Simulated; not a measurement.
# C2H5BSi: results and run times by method

C2H5BSi has 9 atoms, and is taken here as neutral and with spin multiplicity 1. A run at the CCSD(T)/def2-TZVPP level (205 basis functions) finished in 1.7 min, on 2 threads of an Arm Neoverse N1. Every run below took under five minutes.

Neighbour distances include: Si–C 1.95 Å, B–Si 2.21 Å, B–C 1.53 Å, C–H 1.09 to 1.10 Å. Single points, computed with an electronic-structure code. Settings: def2-TZVPP (205 functions). Each run used 2 threads of an Arm Neoverse N1.
- PBE-D4: 4.1 s; energy −393.25754 hartree
- r²SCAN-D4: 9.0 s; energy −393.45676 hartree
- B3LYP-D4: 5.5 s; energy −393.59002 hartree
- PBE0-D4: 6.0 s; energy −393.30144 hartree, HOMO–LUMO gap 3.97 eV
- ωB97M-V: 19 s; energy −393.47943 hartree
- CCSD(T) (8 frozen orbitals): 1.7 min; energy −392.85559 hartree, correlation energy −0.61214 hartree

At the same numerical settings on the same kind of machine, r²SCAN-D4 took about 2.2 times as long as PBE-D4, ωB97M-V about 4.6 times and CCSD(T) about 24 times.

The CCSD(T) run was launched with `dft run in.yaml --threads 2 --pin off --events-out ev --progress --plain --max-ram 4352MiB`.

Each time is the wall time of a single run on a shared host, where other jobs can slow it. The program was a development build of December 2026, and later builds may differ in speed. Unless noted, its times include a search for a lower state from other starts. The results hold for the settings shown, and need not be converged.
